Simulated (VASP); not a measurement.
# TmPd: results and run times by method

The system is a crystal of composition TmPd. A run at the r²SCAN level (2 atoms, 7×7×7 k mesh) needed 11 min in VASP, with 1 MPI rank on an Intel Xeon.

Cell: 2 atoms, space group Pm-3m, edges of 3.437 Å, angles of 90°, 20.30 Å³ per atom. Single points with populations, computed with VASP 6.6.1. Settings: plane waves to 600 eV with PAW (Pd, Tm); spin-polarised.

| Method | k mesh | Gap (eV) | Pressure (GPa) | Net moment (μB) | Wall time | Hardware | Notes |
| --- | --- | --- | --- | --- | --- | --- | --- |
| PBE+U | 10×10×10 | none | 6.0 | 1.18 | 6.4 min | 1 MPI rank, Intel Xeon Platinum 8488C (Sapphire Rapids) | U = 5 eV on Tm |
| PBEsol | 12×12×12 | none | −0.4 | 1.32 | 3.3 min | 1 MPI rank, AMD EPYC (Zen 5) |  |

No ratio is drawn from the two times, since the runs differ in hardware and settings.

Another cell: 2 atoms, space group Pm-3m, edges of 3.385 Å, angles of 90°, 19.40 Å³ per atom. Single point, run with VASP 6.6.1. Settings: plane waves to 800 eV with PAW (Pd, Tm); a 7×7×7 k mesh; no spin polarisation; symmetry off. r²SCAN took 11 min with 1 MPI rank on an Intel Xeon. Result: no gap, pressure 6.4 GPa.

The time of r²SCAN includes a first step with PBE, which took 4.7 min.

Each step of the r²SCAN run was launched with `mpirun -np 1 vasp_std > vasp.out`.

Times are wall-clock times, each measured once on a shared host, where other jobs can slow it. Some runs may not have reached the lowest state. Results belong to these settings; their convergence is not shown here.
